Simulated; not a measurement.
# Timings for CH3Cl: HF and r²SCAN

CH3Cl has 5 atoms, and is taken here as neutral and with spin multiplicity 1. A run at the r²SCAN-D4/def2-SVP level (47 basis functions) took 2.4 s, on 1 thread of an AMD EPYC (Zen 3). Every run below took under ten seconds.

Neighbour distances: C–Cl 1.64 Å, C–H 1.11 Å. No bond of normal length joins CHCl, H and H, which come within 0.78 Å. Single points, run with an electronic-structure code. Each one ran with 1 thread of an AMD EPYC (Zen 3).

| Method | Basis | Energy (hartree) | Wall time | Notes |
| --- | --- | --- | --- | --- |
| r²SCAN-D4 | def2-SVP (47 functions) | −499.69361 | 2.4 s | no search from other starts |
| HF | STO-3G (17 functions) | −493.50244 | 0.41 s |  |

No cost ratio is given, since the runs differ in settings. A busy host probably lengthened the run of r²SCAN-D4/def2-SVP.

The r²SCAN-D4/def2-SVP run was launched with `dft run input.yaml --threads 1 --pin off --max-ram 2610MiB --events-out events.jsonl --progress --plain --runs-dir runs`.

Each time is the wall time of a single run on a host shared with other jobs, which makes it rough. The program was a development build of December 2026, and later builds may differ in speed. Unless noted, its times include a search for a lower state from other starts. Results belong to these settings; their convergence is not shown here.
